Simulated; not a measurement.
# Timings for CH5GeNZn: r²SCAN, CCSD(T) and more

CH5GeNZn has 9 atoms, and is taken here as neutral and with spin multiplicity 1. A run at the CCSD(T)/def2-SVP level (116 basis functions) needed 15 s, on 2 threads of an Intel Xeon 6975P-C (Granite Rapids). Every run below took under a minute.

Neighbour distances include: Ge–N 1.82 Å, Ge–C 2.01 Å, Zn–N 1.83 Å, Zn–H 1.51 Å. Single points, computed with an electronic-structure code. Each run used 2 threads of an Intel Xeon 6975P-C (Granite Rapids).
- PBE0 (def2-TZVPD, 224 functions; also forces): 7.2 s; energy −3951.67819 hartree, HOMO–LUMO gap 4.80 eV, dipole 1.50 D
- MP2 (def2-TZVPP, 244 functions; 16 frozen orbitals): 5.4 s; energy −3949.90658 hartree, correlation energy −1.47743 hartree
- CCSD(T) (def2-SVP, 116 functions; 16 frozen orbitals): 15 s; energy −3948.74562 hartree, correlation energy −0.93760 hartree

No ratio to PBE0/def2-TZVPD is drawn for MP2/def2-TZVPP or CCSD(T)/def2-SVP, since the runs differ in settings.

Another geometry was used too. Neighbour distances include: Ge–N 1.80 Å, Ge–C 2.05 Å, Zn–N 1.84 Å, Zn–H 1.49 Å. Single point, computed with an electronic-structure code. Settings: def2-SVP (116 functions); no search from other starts. r²SCAN-D4 took 1.3 s on 2 threads of an Intel Xeon 6975P-C (Granite Rapids). Result: energy −3951.59488 hartree, HOMO–LUMO gap 3.36 eV.

The CCSD(T)/def2-SVP run was launched with `dft run input.yaml --threads 2 --pin off --max-ram 4350MiB --events-out events.jsonl --progress --plain --runs-dir runs`.

Each time is the wall time of a single run on a host shared with other jobs, which makes it rough. The program was a development build of December 2026, and later builds may differ in speed. Unless noted, its times include a search for a lower state from other starts. The results hold for the settings shown, and need not be converged.
